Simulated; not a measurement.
# CH2FGaGe: results and run times by method

CH2FGaGe has 6 atoms, and is taken here as neutral and with spin multiplicity 1. A run at the CCSD(T)/def2-SVP level (102 basis functions) took 5.4 s, on 2 threads of an Intel Xeon 6975P-C (Granite Rapids).

Neighbour distances include: Ga–Ge 2.87 Å, Ge–F 2.15 Å, Ga–F 1.94 Å, Ge–C 1.85 Å. Single points, computed with an electronic-structure code. Hardware for each run: 2 threads of an Intel Xeon 6975P-C (Granite Rapids).

| Method | Basis | Energy (hartree) | Correlation energy (hartree) | HOMO–LUMO gap (eV) | Dipole (D) | Wall time | Notes |
| --- | --- | --- | --- | --- | --- | --- | --- |
| PBE0 | def2-TZVPD (203 functions) | −4140.41248 | – | 4.78 | 1.63 | 5.1 s | also forces |
| MP2 | def2-TZVPP (186 functions) | −4138.01121 | −0.87041 | – | – | 3.6 s | 20 frozen orbitals |
| CCSD(T) | def2-SVP (102 functions) | −4137.22624 | −0.76763 | – | – | 5.4 s | 20 frozen orbitals |

No ratio to PBE0/def2-TZVPD is drawn for MP2/def2-TZVPP or CCSD(T)/def2-SVP, since the runs differ in settings.

The CCSD(T)/def2-SVP run was launched with `dft run input.yaml --threads 2 --pin off --max-ram 4350MiB --events-out events.jsonl --progress --plain --runs-dir runs`.

Times are wall-clock times, each measured once on a host shared with other jobs, which makes it rough. The program was a development build of December 2026, and later builds may differ in speed. Unless noted, its times include a search for a lower state from other starts. Results belong to these settings; their convergence is not shown here.
